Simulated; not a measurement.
C2H2ClFO at 11 levels of theory: results, times and hardware

C2H2ClFO (SMILES FC1OC1Cl) has 7 atoms, and is taken here as neutral and with spin multiplicity 1. A run at the CCSD(T)/def2-TZVPP level (194 basis functions) needed 51 s, on 2 threads of an Intel Xeon Platinum 8375C (Ice Lake).

Neighbour distances include: C–Cl 1.74 Å, C–F 1.34 Å, C–O 1.39 to 1.41 Å, C–C 1.45 Å. Single points, run with an electronic-structure code. Each one ran with 2 threads of an Intel Xeon Platinum 8375C (Ice Lake).

Method        Basis                       Energy (hartree)  Correlation energy (hartree)  HOMO–LUMO gap (eV)  Dipole (D)  Wall time  Notes
BLYP-D4       def2-TZVPP (194 functions)  −712.71671        –                             6.74                –           1.6 s
revPBE-D4     def2-TZVPP (194 functions)  −712.61530        –                             6.79                –           1.6 s
B97M-V        def2-TZVPP (194 functions)  −712.58063        –                             7.53                –           7.0 s
r²SCAN-D4     def2-TZVPP (194 functions)  −712.60744        –                             7.36                0.93        3.4 s      also forces
CAM-B3LYP-D4  def2-TZVPP (194 functions)  −712.68657        –                             11.93               –           2.7 s
HSE06-D4      def2-TZVPP (194 functions)  −712.32775        –                             8.55                –           2.5 s
PBE0-D4       def2-TZVPP (194 functions)  −712.34704        –                             9.35                –           2.2 s
B2PLYP        def2-TZVPP (194 functions)  −712.45712        –                             –                   –           4.2 s      9 frozen orbitals
MP2           def2-QZVPP (358 functions)  −711.86410        −1.07457                      –                   –           15 s       9 frozen orbitals
RPA@PBE       def2-TZVPP (194 functions)  −712.24071        −1.53579                      –                   –           4.1 s      9 frozen orbitals
CCSD(T)       def2-TZVPP (194 functions)  −711.82176        −1.05608                      –                   –           51 s       9 frozen orbitals

On like hardware and at like settings, B2PLYP/def2-TZVPP took about 2.6 times as long as BLYP-D4/def2-TZVPP, RPA@PBE/def2-TZVPP about 2.5 times and CCSD(T)/def2-TZVPP about 32 times. No ratio to BLYP-D4/def2-TZVPP is drawn for r²SCAN-D4/def2-TZVPP or MP2/def2-QZVPP, since the runs differ in settings.

The CCSD(T)/def2-TZVPP run was launched with:
    dft run in.yaml --threads 2 --pin off --events-out ev --progress --plain --max-ram 4352MiB

Each time is the wall time of a single run on a host shared with other jobs, which makes it rough. The times of the program are those of a development build of December 2026. Unless noted, its times include a search for a lower state from other starts. Results belong to these settings; their convergence is not shown here.
